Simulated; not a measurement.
# C3H4ClSi at 12 levels of theory: results, times and hardware

C3H4ClSi (SMILES [C]#C[SiH](C)Cl) has 9 atoms, and is taken here as neutral and with spin multiplicity 2. A run at the CCSD(T)/def2-TZVPP level (233 basis functions) needed 22 min, on 4 threads of an Arm Neoverse V2.

Neighbour distances include: Si–Cl 2.05 Å, Si–C 1.83 to 1.85 Å, C–C 1.21 Å, Si–H 1.48 Å. Single points, computed with an electronic-structure code. Each run used 4 threads of an Arm Neoverse V2.

| Method | Basis | Energy (hartree) | Correlation energy (hartree) | Dipole (D) | Wall time | Notes |
| --- | --- | --- | --- | --- | --- | --- |
| LDA | def2-TZVPP (233 functions) | −862.62269 | – | – | 4.1 s | unrestricted |
| BLYP-D4 | def2-TZVPP (233 functions) | −866.33835 | – | – | 8.5 s | unrestricted |
| B97M-V | def2-TZVPP (233 functions) | −866.18887 | – | – | 22 s | unrestricted |
| r²SCAN-D4 | def2-TZVPP (233 functions) | −866.25435 | – | 1.77 | 13 s | unrestricted; also forces |
| HF | aug-pcseg-2 (330 functions) | −864.34156 | – | – | 41 s | restricted open-shell |
| BHLYP-D4 | def2-TZVPP (233 functions) | −866.31637 | – | – | 14 s | unrestricted |
| HSE06-D4 | def2-TZVPP (233 functions) | −865.94036 | – | – | 11 s | unrestricted |
| PBE0-D4 | def2-TZVPP (233 functions) | −865.96192 | – | – | 11 s | unrestricted |
| PBE-QIDH | def2-TZVPP (233 functions) | −865.76647 | – | – | 8.0 s | 13 frozen orbitals; unrestricted |
| MP2 | def2-QZVPP (431 functions) | −865.16040 | −0.76963 | – | 3.0 min | 13 frozen orbitals; unrestricted |
| RPA@PBE | def2-TZVPP (233 functions) | −865.55532 | −1.26087 | – | 13 s | 13 frozen orbitals; unrestricted |
| CCSD(T) | def2-TZVPP (233 functions) | −865.18512 | −0.82089 | – | 22 min | 13 frozen orbitals; unrestricted |

No ratio to LDA/def2-TZVPP is drawn for the higher levels, because of different settings or searches for a lower state. ⟨S²⟩ of the unrestricted determinant reaches 1.16, against 0.75 for a pure spin state.

The CCSD(T)/def2-TZVPP run was launched with `dft run in.yaml --threads 4 --pin off --events-out ev --progress --plain --max-ram 10444MiB`.

Each time is the wall time of a single run on a shared host, where other jobs can slow it. The program was a development build of December 2026, and later builds may differ in speed. Unless noted, its times include a search for a lower state from other starts. Results belong to these settings; their convergence is not shown here.
